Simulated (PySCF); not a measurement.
# The cost of calculations on C4H2FOS

C4H2FOS (SMILES Fc1coc([S-])c1) has 9 atoms, and is taken here with a charge of −1 and with spin multiplicity 1. An NMR calculation at the PBE0/pcSseg-1 level (136 basis functions) needed 9.0 s in PySCF, on 1 thread of an Arm Neoverse V2. Every run below took under ten seconds.

Neighbour distances include: C–S 1.68 Å, C–F 1.36 Å, C–O 1.36 to 1.37 Å, C–C 1.36 to 1.40 Å. NMR calculations, computed with PySCF 2.14.0 (with in-house routines). Settings: pcSseg-1 (136 functions); density fitting. Each one ran with 1 thread of an Arm Neoverse V2.
- BLYP (continuum solvent, acetone; also field gradients and a triplet excitation): 8.5 s; mean C shielding 38.1 ppm, mean H shielding 25.53 ppm, HOMO–LUMO gap 3.68 eV
- HCTH407 (continuum solvent, benzene): 6.4 s; mean C shielding 50.5 ppm, mean H shielding 25.67 ppm, HOMO–LUMO gap 3.64 eV
- PBE0 (also field gradients): 9.0 s; mean C shielding 47.0 ppm, mean H shielding 25.84 ppm, HOMO–LUMO gap 5.33 eV

No ratio to BLYP is drawn for PBE0, since the runs differ in settings.

Times are wall-clock times, each measured once on a shared host, where other jobs can slow it. The results hold for the settings shown, and need not be converged.
